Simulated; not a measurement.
# The cost of calculations on CsCl

CsCl has 2 atoms, and is taken here with a charge of −1 and with spin multiplicity 2. A run at the RPA@PBE/def2-SVP level (42 basis functions) took 27 s, on 1 thread of an Arm Neoverse V1. Every run below took under a minute.

Neighbour distances: Cs–Cl 2.91 Å. Single points, run with an electronic-structure code. Settings: def2-SVP (42 functions); unrestricted; core potential. Each run used 1 thread of an Arm Neoverse V1.

| Method | Energy (hartree) | Correlation energy (hartree) | Wall time | Notes |
| --- | --- | --- | --- | --- |
| CAM-B3LYP | −480.28305 | – | 6.9 s |  |
| RPA@PBE | −479.57982 | −0.29349 | 27 s | 5 frozen orbitals |

No cost ratio is given, since the runs differ in settings.

The RPA@PBE run was launched with `dft run in.yaml --threads 1 --pin off --max-ram 3480MiB --events-out events.jsonl --progress --plain --runs-dir runs`.

Times are wall-clock times, each measured once on a host shared with other jobs, which makes it rough. The program was a development build of December 2026, and later builds may differ in speed. Unless noted, its times include a search for a lower state from other starts. Results belong to these settings; their convergence is not shown here.
